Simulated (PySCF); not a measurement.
The cost of calculations on C3H5FSe

C3H5FSe (SMILES FC1C[Se]C1) has 10 atoms, and is taken here as neutral and with spin multiplicity 1. A run at the MP2/cc-pVDZ level (108 basis functions) took 44 s in PySCF, on 1 thread of an Intel Xeon Platinum 8259CL (Cascade Lake). Every run below took under five minutes.

Neighbour distances: C–Se 1.98 Å, C–F 1.37 Å, C–C 1.52 Å, C–H 1.09 to 1.10 Å. Single points with forces, computed with PySCF 2.14.0. Each one ran with 1 thread of an Intel Xeon Platinum 8259CL (Cascade Lake).

Method  Basis                     Energy (hartree)  Correlation energy (hartree)  HOMO–LUMO gap (eV)  Dipole (D)  Wall time  Notes
HF      def2-SVP (113 functions)  −2615.30026       –                             12.35               0.72        21 s
B3LYP   6-31G* (105 functions)    −2618.43569       –                             5.41                0.62        58 s       Cartesian functions
PBE0    def2-SVP (113 functions)  −2617.72315       –                             5.93                0.57        61 s
MP2     cc-pVDZ (108 functions)   −2616.47765       −0.73169                      –                   –           44 s       13 frozen orbitals

At the same numerical settings on the same kind of machine, PBE0/def2-SVP took about 2.9 times as long as HF/def2-SVP. No ratio to HF/def2-SVP is drawn for B3LYP/6-31G* or MP2/cc-pVDZ, since the runs differ in settings.

The MP2/cc-pVDZ run was launched with:
    OMP_NUM_THREADS=1 python calc.py

Each time is the wall time of a single run on a host shared with other jobs, which makes it rough. Results belong to these settings; their convergence is not shown here.
